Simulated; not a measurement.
# What PBE and HSE06 cost for RbNbWO6

The system is a crystal of composition RbNbWO6. A run at the HSE06 level (18 atoms, 4×4×4 k mesh) took 2.5 min, on one NVIDIA H100 GPU and 4 threads of an AMD EPYC 7R13 (Zen 3). Every run below took under five minutes.

Cell: 18 atoms, space group Imma, edges of 7.334 Å, angles of 120.4°, 119.8° and 89.8°, 15.48 Å³ per atom. Single points with forces, stress and bands on a path, run with an electronic-structure code. Settings: no spin polarisation. Each run used one NVIDIA H100 GPU and 4 threads of an AMD EPYC 7R13 (Zen 3).

| Method | Basis | k mesh | Gap (eV) | Pressure (GPa) | Largest force (eV/Å) | Wall time | Notes |
| --- | --- | --- | --- | --- | --- | --- | --- |
| PBE | PAW, 420 eV | 6×6×6 | 2.84 | 4.0 | 0.274 | 11 s | also fields on a grid |
| r²SCAN | PAW, 500 eV | 6×6×6 | 3.14 | 0.0 | 0.002 | 12 s |  |
| HSE06 | PAW, 420 eV | 4×4×4 | 4.14 | −2.0 | 0.206 | 2.5 min |  |
| PBE0 | PAW, 420 eV | 4×4×4 | 4.88 | −2.0 | 0.205 | 2.1 min | also fields on a grid |

No ratio to PBE is drawn for r²SCAN, HSE06 or PBE0, since the runs differ in settings.

Starting cell: 18 atoms, space group Imma, edges of 7.397 Å, angles of 120.4°, 119.8° and 89.8°, 15.88 Å³ per atom. Relaxation of cell and atoms, run with an electronic-structure code. Settings: plane waves to 500 eV with PAW; a 4×4×4 k mesh; no spin polarisation. r²SCAN took 14 s on one NVIDIA H100 GPU and 4 threads of an AMD EPYC 7R13 (Zen 3). Result: relaxed volume 15.48 Å³/atom, gap 3.19 eV.

Each time is the wall time of a single run on a shared host, where other jobs can slow it. Other jobs may have used the GPU too. The times of the program are those of a development build of December 2026. Gaps are read on the k mesh, which can miss the band edges. Results belong to these settings; their convergence is not shown here.
